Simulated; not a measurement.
Timings for Y3ScAs4: PBE and r²SCAN

The system is a crystal of composition Y3ScAs4. A run at the r²SCAN level (8 atoms, 4×4×4 k mesh) needed 11 s, on 2 threads of an Arm Neoverse V1. Every run below took under a minute.

Cell: 8 atoms, space group Pm-3m, edges of 5.749 Å, angles of 90°, 23.75 Å³ per atom. Single points with forces and stress, run with an electronic-structure code. Settings: a 4×4×4 k mesh; no spin polarisation. Hardware for each run: 2 threads of an Arm Neoverse V1.

Method  Basis        Gap (eV)  Pressure (GPa)  Wall time  Notes
PBE     PAW, 420 eV  none      −0.1            6.5 s      also bands on a path
r²SCAN  PAW, 500 eV  0.13      0.0             11 s

No ratio is drawn from the two times, since the runs differ in settings.

The r²SCAN run was launched with:
    dft run input.yaml --threads 2 --pin off --max-ram 3686MiB --backend cpu --events-out ev --progress --plain --runs-dir out

Each time is the wall time of a single run on a host shared with other jobs, which makes it rough. The times of the program are those of a development build of December 2026. Gaps are read on the k mesh, which can miss the band edges. The results hold for the settings shown, and need not be converged.
